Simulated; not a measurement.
# Timings for Ag4Bi: PBE, RPA@PBE and more

Ag4Bi has 5 atoms, and is taken here with a charge of −1 and with spin multiplicity 1. A run at the RPA@PBE/def2-TZVPD level (216 basis functions) took 15 s, on 4 threads of an Arm Neoverse V1, building on an earlier run. Every run below took under a minute.

Neighbour distances: Ag–Bi 2.74 to 2.82 Å, Ag–Ag 2.77 to 2.95 Å. Single points, run with an electronic-structure code. Settings: def2-TZVPD (216 functions); no search from other starts; core potential; started from an earlier run. Hardware for each run: 4 threads of an Arm Neoverse V1.

| Method | Energy (hartree) | Correlation energy (hartree) | HOMO–LUMO gap (eV) | Wall time | Notes |
| --- | --- | --- | --- | --- | --- |
| PBE-D4 | −802.92178 | – | 1.17 | 5.5 s | also forces |
| revPBE-D4 | −803.14751 | – | 1.17 | 3.9 s |  |
| r²SCAN-D4 | −803.12101 | – | 1.36 | 10 s |  |
| BHLYP-D4 | −802.29941 | – | 3.31 | 8.0 s |  |
| HSE06-D4 | −802.79447 | – | 1.63 | 6.5 s |  |
| PBE0-D4 | −802.79727 | – | 2.31 | 6.5 s |  |
| MP2 | −800.59031 | −2.45078 | – | 8.5 s | 4 frozen orbitals |
| RPA@PBE | −801.13960 | −3.11793 | – | 15 s | 4 frozen orbitals |

No ratio to PBE-D4 is drawn for the higher levels, since the runs differ in settings.

The RPA@PBE run was launched with `dft run in.yaml --threads 4 --pin off --events-out ev --progress --plain --max-ram 4787MiB`.

Each time is the wall time of a single run on a host shared with other jobs, which makes it rough. The times of the program are those of a development build of December 2026. Results belong to these settings; their convergence is not shown here.
